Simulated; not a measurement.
Timings for CH4OSiTe: HF and r²SCAN

CH4OSiTe (SMILES CO[Si]#[TeH]) has 8 atoms, and is taken here as neutral and with spin multiplicity 1. A run at the r²SCAN-D4/def2-SVP level (92 basis functions) needed 1.4 s, on 1 thread of an Intel Xeon 6975P-C (Granite Rapids). Every run below took under ten seconds.

Neighbour distances include: Si–Te 2.53 Å, Si–O 1.63 Å, C–O 1.39 Å, Te–H 1.66 Å. Single points, computed with an electronic-structure code. Each run used 1 thread of an Intel Xeon 6975P-C (Granite Rapids).

Method     Basis                    Energy (hartree)  Wall time  Notes
r²SCAN-D4  def2-SVP (92 functions)  −673.09243        1.4 s      no search from other starts; core potential
HF         STO-3G (50 functions)    −6946.31759       0.40 s

No ratio is drawn from the two times, since the runs differ in settings.

The r²SCAN-D4/def2-SVP run was launched with:
    dft run input.yaml --threads 1 --pin off --max-ram 2610MiB --events-out events.jsonl --progress --plain --runs-dir runs

Each time is the wall time of a single run on a host shared with other jobs, which makes it rough. The times of the program are those of a development build of December 2026. Unless noted, its times include a search for a lower state from other starts. The results hold for the settings shown, and need not be converged.
